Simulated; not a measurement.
# The cost of calculations on C4H10AlB

C4H10AlB has 16 atoms, and is taken here as neutral and with spin multiplicity 1. A run at the CCSD(T)/def2-SVP level (138 basis functions) needed 9.9 s, on 2 threads of an Intel Xeon 6975P-C (Granite Rapids). Every run below took under a minute.

Neighbour distances include: Al–C 1.95 to 2.46 Å, C–C 1.37 to 1.46 Å, B–C 1.51 Å, Al–H 1.58 Å. Single points, run with an electronic-structure code. Each run used 2 threads of an Intel Xeon 6975P-C (Granite Rapids).

| Method | Basis | Energy (hartree) | Correlation energy (hartree) | Wall time | Notes |
| --- | --- | --- | --- | --- | --- |
| MP2 | def2-TZVPP (337 functions) | −424.81182 | −0.86999 | 9.0 s | 10 frozen orbitals |
| CCSD(T) | def2-SVP (138 functions) | −424.46932 | −0.81180 | 9.9 s | 10 frozen orbitals |

No ratio is drawn from the two times, since the runs differ in settings.

The CCSD(T)/def2-SVP run was launched with `dft run input.yaml --threads 2 --pin off --max-ram 5220MiB --events-out events.jsonl --progress --plain --runs-dir runs`.

Times are wall-clock times, each measured once on a host shared with other jobs, which makes it rough. The program was a development build of December 2026, and later builds may differ in speed. Unless noted, its times include a search for a lower state from other starts. The results hold for the settings shown, and need not be converged.
